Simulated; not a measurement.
# Timings for Hf7AsO16: PBE, HSE06 and more

The system is a supercell of composition Hf7AsO16 with a charge of −1 per cell. A run at the HSE06 level (24 atoms, 1×1×1 shifted k mesh) took 18 s, on one NVIDIA H100 GPU and 2 threads of an AMD EPYC 7R13 (Zen 3), building on an earlier run. Every run below took under a minute.

Cell: 24 atoms, edges of 7.192, 7.352 and 7.330 Å, angles of 58.7°, 60.8° and 60.5°, 11.41 Å³ per atom. Single points with forces, run with an electronic-structure code. Settings: a 1×1×1 shifted k mesh; no spin polarisation. Hardware for each run: one NVIDIA H100 GPU and 2 threads of an AMD EPYC 7R13 (Zen 3).
- PBE (plane waves to 550 eV with PAW (an earlier set)): 8.1 s; gap 3.80 eV, largest force 0.020 eV/Å
- r²SCAN (plane waves to 500 eV with PAW (an earlier set)): 7.1 s; gap 4.20 eV, largest force 0.722 eV/Å
- HSE06 (plane waves to 420 eV with PAW (an earlier set); started from an earlier run; also populations and analysis of states): 18 s; gap 5.19 eV, largest force 0.847 eV/Å

No ratio to PBE is drawn for r²SCAN or HSE06, since the runs differ in settings.

Times are wall-clock times, each measured once on a host shared with other jobs, which makes it rough. Other jobs may have used the GPU too. The times of the program are those of a development build of December 2026. Gaps lie between the cell's highest filled and lowest empty level on the k mesh. The 1×1×1 mesh is coarse, and a denser one would cost more. The results hold for the settings shown, and need not be converged.
